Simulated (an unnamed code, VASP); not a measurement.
# Timings for Zr12: r²SCAN

The system is an interface cell of composition Zr12. A relaxation of the atoms and part of the cell at the r²SCAN+rVV10 level (12 atoms, 21×21×3 k mesh) took 3.5 min in the unnamed code, on 4 threads of an Intel Xeon 6975P-C (Granite Rapids).

Starting cell: 12 atoms, edges of 3.225, 3.225 and 30.996 Å, angles of 90°, 90° and 120°. Relaxation of the atoms and part of the cell, computed with the unnamed code. Further output: fields on a grid. Settings: plane waves to 500 eV with PAW (an earlier set); a 21×21×3 k mesh; no spin polarisation. r²SCAN+rVV10 took 3.5 min on 4 threads of an Intel Xeon 6975P-C (Granite Rapids). Result: no gap.

Another structure of this composition: 12 atoms, edges of 3.155, 3.155 and 30.408 Å, angles of 90°, 90° and 120°. Single point with forces and stress, run with VASP 6.6.1. Settings: plane waves to 400 eV with PAW (Zr_sv); an 18×18×3 k mesh; no spin polarisation; LDA. Result: no gap.

The r²SCAN+rVV10 run was launched with `dft run input.yaml --threads 4 --pin off --max-ram 10240MiB --backend cpu --events-out ev --progress --plain --runs-dir out`.

Each time is the wall time of a single run on a shared host, where other jobs can slow it. The times of the unnamed code are those of a development build of December 2026. Results belong to these settings; their convergence is not shown here.
